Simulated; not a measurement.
# The cost of calculations on Ba2YGaTe5

The system is a crystal of composition Ba2YGaTe5. A run at the PBE0 level (18 atoms, 4×4×2 k mesh) took 8.4 min, on 6 threads of an AMD EPYC 9R45 (Zen 5). Every run below took under ten minutes.

Cell: 18 atoms, space group Cmc2_1, edges of 10.461, 10.461 and 14.268 Å, angles of 90°, 90° and 155.2°, 36.36 Å³ per atom. Single points with forces, stress, DOS, Bader charges, populations and fields on a grid, run with an electronic-structure code. Settings: no spin polarisation. Hardware for each run: 6 threads of an AMD EPYC 9R45 (Zen 5).

| Method | Basis | k mesh | Gap (eV) | Pressure (GPa) | Largest force (eV/Å) | Wall time | Notes |
| --- | --- | --- | --- | --- | --- | --- | --- |
| r²SCAN | PAW (an earlier set), 500 eV | 6×6×2 | 0.78 | 0.0 | 0.008 | 2.3 min | also bands on a path |
| PBE0 | PAW (an earlier set), 420 eV | 4×4×2 | 1.77 | −0.3 | 0.089 | 8.4 min |  |

No cost ratio is given, since the runs differ in settings.

Starting cell: 18 atoms, space group Cmc2_1, edges of 10.261, 10.261 and 14.053 Å, angles of 90°, 90° and 155°, 34.73 Å³ per atom. Relaxation of cell and atoms, computed with an electronic-structure code. Settings: plane waves to 500 eV with PAW (an earlier set); a 6×6×2 k mesh; no spin polarisation. r²SCAN took 3.8 min on 6 threads of an AMD EPYC 9R45 (Zen 5). Result: relaxed volume 36.36 Å³/atom, gap 0.78 eV.

The PBE0 run was launched with `dft run input.yaml --threads 6 --pin off --max-ram 14336MiB --backend cpu --events-out ev --progress --plain --runs-dir out`.

Each time is the wall time of a single run on a host shared with other jobs, which makes it rough. The times of the program are those of a development build of December 2026. Gaps are read on the k mesh, which can miss the band edges. The results hold for the settings shown, and need not be converged.
